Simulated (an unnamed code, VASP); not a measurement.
# How long does r²SCAN take for K3SnCPO7?

The system is a periodic cell of composition K3SnCPO7. A run at the r²SCAN level (26 atoms, 4×3×2 k mesh) took 1.7 min in the unnamed code, on 1 thread of an Intel Xeon Platinum 8375C (Ice Lake).

Cell: 26 atoms, space group P2_1/m, edges of 5.689, 7.552 and 10.149 Å, angles of 90°, 91.9° and 90°, 16.76 Å³ per atom. Single points with forces, stress, populations and field gradients, computed with the unnamed code. Settings: a 4×3×2 k mesh; no spin polarisation. Hardware for each run: 1 thread of an Intel Xeon Platinum 8375C (Ice Lake).
- PBE (plane waves to 420 eV with PAW): 55 s; gap 3.61 eV, pressure −0.2 GPa, largest force 0.372 eV/Å
- r²SCAN (plane waves to 500 eV with PAW): 1.7 min; gap 3.93 eV, pressure −3.3 GPa, largest force 0.871 eV/Å

No ratio is drawn from the two times, since the runs differ in settings.

The cell is the same as above. Single point with forces, stress and field gradients, run with VASP 6.6.1. Settings: plane waves to 580 eV with PAW (C, K_sv, O, P, Sn_d); a 4×3×2 k mesh; no spin polarisation. r²SCAN result: gap 3.93 eV, pressure −3.3 GPa, largest force 0.637 eV/Å.

The forces show that the atoms are well away from equilibrium.

The r²SCAN (unnamed code) run was launched with `dft run input.yaml --threads 1 --pin off --max-ram 2560MiB --backend cpu --events-out ev --progress --plain --runs-dir out`.

Times are wall-clock times, each measured once on a host shared with other jobs, which makes it rough. The unnamed code was a development build of December 2026, and later builds may differ in speed. Gaps are read on the k mesh, which can miss the band edges. Results belong to these settings; their convergence is not shown here.
